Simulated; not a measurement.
# C2H5ClO2Si: results and run times by method

C2H5ClO2Si (SMILES O[SiH]1COC1Cl) has 11 atoms, and is taken here as neutral and with spin multiplicity 1. A run at the CCSD(T)/def2-TZVPP level (278 basis functions) needed 4.3 min, on 4 threads of an Arm Neoverse V2. Every run below took under five minutes.

Neighbour distances include: C–Cl 1.82 Å, Si–O 1.64 Å, Si–C 1.89 to 1.90 Å, C–O 1.40 to 1.46 Å. Single points, computed with an electronic-structure code. Each one ran with 4 threads of an Arm Neoverse V2.

| Method | Basis | Energy (hartree) | Correlation energy (hartree) | HOMO–LUMO gap (eV) | Dipole (D) | Wall time | Notes |
| --- | --- | --- | --- | --- | --- | --- | --- |
| BLYP-D4 | def2-TZVPP (278 functions) | −979.44924 | – | 5.33 | – | 2.5 s |  |
| revPBE-D4 | def2-TZVPP (278 functions) | −979.30725 | – | 5.40 | – | 2.3 s |  |
| B97M-V | def2-TZVPP (278 functions) | −979.25569 | – | 6.00 | – | 11 s |  |
| r²SCAN-D4 | def2-TZVPP (278 functions) | −979.32247 | – | 6.02 | 2.76 | 5.5 s | also forces |
| HSE06-D4 | def2-TZVPP (278 functions) | −978.95162 | – | 6.88 | – | 3.8 s |  |
| PBE0-D4 | def2-TZVPP (278 functions) | −978.97740 | – | 7.66 | – | 3.6 s |  |
| r²SCANh-D4 | def2-TZVPP (278 functions) | −979.30598 | – | 6.86 | – | 6.5 s |  |
| B2PLYP | def2-TZVPP (278 functions) | −979.07744 | – | – | – | 6.5 s | 14 frozen orbitals |
| MP2 | def2-QZVPP (518 functions) | −978.16639 | −1.20202 | – | – | 24 s | 14 frozen orbitals |
| RPA@PBE | def2-TZVPP (278 functions) | −978.63686 | −1.78217 | – | – | 6.0 s | 14 frozen orbitals |
| CCSD(T) | def2-TZVPP (278 functions) | −978.13425 | −1.20254 | – | – | 4.3 min | 14 frozen orbitals |

On like hardware and at like settings, B2PLYP/def2-TZVPP took about 2.6 times as long as BLYP-D4/def2-TZVPP, RPA@PBE/def2-TZVPP about 2.4 times and CCSD(T)/def2-TZVPP about 100 times. No ratio to BLYP-D4/def2-TZVPP is drawn for r²SCAN-D4/def2-TZVPP or MP2/def2-QZVPP, since the runs differ in settings.

The CCSD(T)/def2-TZVPP run was launched with `dft run in.yaml --threads 4 --pin off --events-out ev --progress --plain --max-ram 10444MiB`.

Each time is the wall time of a single run on a shared host, where other jobs can slow it. The program was a development build of December 2026, and later builds may differ in speed. Unless noted, its times include a search for a lower state from other starts. The results hold for the settings shown, and need not be converged.
